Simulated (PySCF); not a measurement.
# Timings for C4H5FO: LDA, PBE0 and more

C4H5FO (SMILES CC(=O)C=CF) has 11 atoms, and is taken here as neutral and with spin multiplicity 1. An NMR calculation at the PBE0/pcSseg-1 level (127 basis functions) needed 9.4 s in PySCF, on 1 thread of an Arm Neoverse V1.

Neighbour distances: C–F 1.33 Å, C–O 1.21 Å, C–C 1.33 to 1.50 Å, C–H 1.08 to 1.09 Å. NMR calculations with field gradients, computed with PySCF 2.14.0 (with in-house routines). Settings: density fitting. Each one ran with 1 thread of an Arm Neoverse V1.

| Method | Basis | Mean C shielding (ppm) | Mean H shielding (ppm) | HOMO–LUMO gap (eV) | Wall time | Notes |
| --- | --- | --- | --- | --- | --- | --- |
| LDA | def2-TZVPP (256 functions) | 50.9 | 27.04 | 3.12 | 36 s | also a triplet excitation |
| BP86 | cc-pVTZ (250 functions) | 55.7 | 27.47 | 3.46 | 23 s | continuum solvent, acetone; also a triplet excitation |
| PBE0 | pcSseg-1 (127 functions) | 56.5 | 27.67 | 5.89 | 9.4 s |  |

No ratio to LDA/def2-TZVPP is drawn for PBE0/pcSseg-1, since the runs differ in settings.

Each time is the wall time of a single run on a host shared with other jobs, which makes it rough. Results belong to these settings; their convergence is not shown here.
